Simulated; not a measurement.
# Timings for K2Se: PBE, CCSD(T) and more

K2Se has 3 atoms, and is taken here as neutral and with spin multiplicity 1. A run at the CCSD(T)/def2-TZVPP level (114 basis functions) finished in 7.0 s, on 4 threads of an Intel Xeon at 2.5 GHz, building on an earlier run. Every run below took under ten seconds.

Neighbour distances: K–Se 2.87 Å. Single points, run with an electronic-structure code. Hardware for each run: 4 threads of an Intel Xeon at 2.5 GHz.

| Method | Basis | Energy (hartree) | Correlation energy (hartree) | HOMO–LUMO gap (eV) | Wall time | Notes |
| --- | --- | --- | --- | --- | --- | --- |
| BLYP-D4 | def2-TZVP (114 functions) | −3601.50730 | – | 0.88 | 2.3 s | no search from other starts; started from an earlier run |
| PBE-D4 | def2-TZVP (114 functions) | −3600.67743 | – | 1.02 | 1.9 s | no search from other starts; started from an earlier run |
| r²SCAN-D4 | def2-TZVP (114 functions) | −3601.39087 | – | 1.60 | 3.8 s | no search from other starts; started from an earlier run |
| HF | STO-3G (44 functions) | −3559.75491 | – | 6.24 | 0.40 s | no search from other starts |
| BHLYP-D4 | def2-TZVP (114 functions) | −3601.48300 | – | 3.30 | 3.2 s | no search from other starts; started from an earlier run |
| PBE0-D4 | def2-TZVP (114 functions) | −3600.84927 | – | 2.28 | 3.6 s | started from an earlier run |
| PBE-QIDH | def2-TZVP (114 functions) | −3600.33334 | – | – | 4.6 s | 19 frozen orbitals; no search from other starts; started from an earlier run |
| MP2 | def2-TZVP (114 functions) | −3598.82693 | −0.60304 | – | 2.2 s | 19 frozen orbitals; no search from other starts; started from an earlier run |
| RPA@PBE | def2-TZVP (114 functions) | −3599.10399 | −0.90969 | – | 3.6 s | 19 frozen orbitals; no search from other starts; started from an earlier run |
| CCSD(T) | def2-TZVPP (114 functions) | −3598.86688 | −0.64298 | – | 7.0 s | 19 frozen orbitals; no search from other starts; started from an earlier run |

No ratio to PBE-D4/def2-TZVP is drawn for the higher levels, because of different settings or a start from an earlier run.

The CCSD(T)/def2-TZVPP run was launched with `dft run in.yaml --threads 4 --pin off --events-out ev --progress --plain --max-ram 3916MiB`.

Each time is the wall time of a single run on a shared host, where other jobs can slow it. The times of the program are those of a development build of December 2026. Unless noted, its times include a search for a lower state from other starts. Results belong to these settings; their convergence is not shown here.
